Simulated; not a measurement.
# The cost of calculations on B2SiHOCl

B2SiHOCl (SMILES Cl[B-]1=[Si]=[O+]B1) has 6 atoms, and is taken here as neutral and with spin multiplicity 1. A run at the r²SCAN-D4/def2-SVP level (83 basis functions) finished in 2.7 s, on 1 thread of an Arm Neoverse V2. Every run below took under ten seconds.

Neighbour distances include: B–Cl 1.76 Å, Si–O 1.70 Å, B–Si 1.99 Å, B–O 1.38 Å. Single points, run with an electronic-structure code. Each run used 1 thread of an Arm Neoverse V2.

| Method | Basis | Energy (hartree) | Wall time | Notes |
| --- | --- | --- | --- | --- |
| r²SCAN-D4 | def2-SVP (83 functions) | −874.75468 | 2.7 s | no search from other starts |
| HF | STO-3G (34 functions) | −863.36295 | 0.18 s |  |

No cost ratio is given, since the runs differ in settings.

The r²SCAN-D4/def2-SVP run was launched with `dft run input.yaml --threads 1 --pin off --max-ram 2610MiB --events-out events.jsonl --progress --plain --runs-dir runs`.

Times are wall-clock times, each measured once on a host shared with other jobs, which makes it rough. The times of the program are those of a development build of December 2026. Unless noted, its times include a search for a lower state from other starts. Results belong to these settings; their convergence is not shown here.
